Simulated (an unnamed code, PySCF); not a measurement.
# How long does PBE0 take for C3H8O2?

C3H8O2 (SMILES C=O.COC) has 13 atoms, and is taken here as neutral and with spin multiplicity 1. An NMR calculation at the PBE0/pcSseg-2 level (292 basis functions) took 49 s in PySCF, on 1 thread of an Arm Neoverse V1.

Neighbour distances: C–O 1.20 to 1.40 Å, C–H 1.10 to 1.11 Å. No bond of normal length joins CH2O and C2H6O, which come within 2.63 Å. NMR calculation with field gradients, computed with PySCF 2.14.0 (with in-house routines). Settings: pcSseg-2 (292 functions); density fitting. PBE0 took 49 s on 1 thread of an Arm Neoverse V1. Result: mean C shielding 76.4 ppm, mean H shielding 26.67 ppm, HOMO–LUMO gap 6.73 eV.

Neighbour distances: C–O 1.20 to 1.40 Å, C–H 1.10 to 1.11 Å. No bond of normal length joins CH2O and C2H6O, which come within 2.63 Å. Single point, computed with the unnamed code. Settings: aug-cc-pVTZ (414 functions), r²SCAN. Result: energy −269.48365 hartree, HOMO–LUMO gap 4.46 eV.

The r²SCAN/aug-cc-pVTZ run was launched with `dft run input.yaml --threads 4 --pin off --max-ram 10800MiB --backend cpu --events-out ev --progress --plain --runs-dir out`.

Times are wall-clock times, each measured once on a host shared with other jobs, which makes it rough. The unnamed code was a development build of December 2026. The results hold for the settings shown, and need not be converged.
